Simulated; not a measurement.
# Timings for B32P31: PBEsol and HSE06

The system is a supercell of composition B32P31 with a charge of −2 per cell. A run at the HSE06 level (63 atoms, 1×1×1 shifted k mesh) finished in 14 s, on one NVIDIA GB200 GPU and 8 threads of an Arm Neoverse V2. Every run below took under a minute.

Cell: 63 atoms, edges of 9.040 Å, angles of 90°, 11.73 Å³ per atom. Single point with forces, populations and analysis of states, computed with an electronic-structure code. Settings: plane waves to 420 eV with PAW; a 1×1×1 shifted k mesh; spin-polarised; symmetry off. HSE06 took 14 s on one NVIDIA GB200 GPU and 8 threads of an Arm Neoverse V2. Result: largest force 0.123 eV/Å.

At one k point in this cell, the results of HSE06 may be off.

Starting cell: 63 atoms, edges of 9.040 Å, angles of 90°, 11.73 Å³ per atom. Its atoms' positions may differ from those above. Relaxation of the atoms, computed with an electronic-structure code. Further output: populations. Settings: plane waves to 420 eV with PAW; a 1×1×1 shifted k mesh; spin-polarised; symmetry off. PBEsol took 4.0 s on one NVIDIA GB200 GPU and 8 threads of an Arm Neoverse V2. Result: gap 0.15 eV, net moment 3.00 μB.

The HSE06 run was launched with `dft run in.yaml --threads 8 --pin off --max-ram 118750MiB --runs-dir r --events-out ev --progress --plain --backend cuda --devices 0, --max-vram 170GiB`.

Each time is the wall time of a single run on a shared host, where other jobs can slow it. Other jobs may have used the GPU too. The program was a development build of December 2026, and later builds may differ in speed. With spin, its times can include a search for a lower state. Gaps lie between the cell's highest filled and lowest empty level on the k mesh. The results hold for the settings shown, and need not be converged.
